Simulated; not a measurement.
# C6H5S: results and run times by method

C6H5S (SMILES [S-]c1ccccc1) has 12 atoms, and is taken here with a charge of −1 and with spin multiplicity 1. A run at the CCSD(T)/aug-cc-pVTZ level (430 basis functions) needed 15 min, on 8 threads of an Intel Xeon 6975P-C (Granite Rapids).

Neighbour distances: C–S 1.73 Å, C–C 1.38 to 1.41 Å, C–H 1.09 Å. Single points, computed with an electronic-structure code.

| Method | Basis | Energy (hartree) | Correlation energy (hartree) | Wall time | Hardware |
| --- | --- | --- | --- | --- | --- |
| LDA | def2-TZVPD (313 functions) | −626.48761 | – | 1.7 s | 4 threads, Intel Xeon 6975P-C (Granite Rapids) |
| PBE | def2-TZVPD (313 functions) | −629.51391 | – | 2.6 s | 4 threads, Intel Xeon 6975P-C (Granite Rapids) |
| r²SCAN | def2-TZVPD (313 functions) | −629.82259 | – | 4.3 s | 4 threads, Intel Xeon 6975P-C (Granite Rapids) |
| HF | def2-TZVPD (313 functions) | −627.76676 | – | 2.1 s | 4 threads, Intel Xeon 6975P-C (Granite Rapids) |
| B3LYP | def2-TZVPD (313 functions) | −630.00806 | – | 3.3 s | 4 threads, Intel Xeon 6975P-C (Granite Rapids) |
| ωB97M-V | def2-TZVPD (313 functions) | −629.86862 | – | 9.8 s | 4 threads, Intel Xeon 6975P-C (Granite Rapids) |
| ωB97X-V | def2-TZVPD (313 functions) | −629.85260 | – | 8.4 s | 4 threads, Intel Xeon 6975P-C (Granite Rapids) |
| MP2 | aug-cc-pVTZ (430 functions) | −628.92361 | −1.15427 | 13 s | 8 threads, Intel Xeon 6975P-C (Granite Rapids) |
| CCSD(T) | aug-cc-pVTZ (430 functions) | −629.01409 | −1.24475 | 15 min | 8 threads, Intel Xeon 6975P-C (Granite Rapids) |

With matching settings and hardware, r²SCAN/def2-TZVPD took about 1.7 times as long as PBE/def2-TZVPD, and ωB97M-V/def2-TZVPD about 3.8 times. No ratio to PBE/def2-TZVPD is drawn for MP2/aug-cc-pVTZ or CCSD(T)/aug-cc-pVTZ, since the runs differ in hardware and settings.

The CCSD(T)/aug-cc-pVTZ run was launched with `dft run input.yaml --threads 8 --pin off --max-ram 24576MiB --backend cpu --events-out ev --progress --plain --runs-dir out`.

Each time is the wall time of a single run on a host shared with other jobs, which makes it rough. The times of the program are those of a development build of December 2026. Unless noted, its times include a search for a lower state from other starts. Results belong to these settings; their convergence is not shown here.
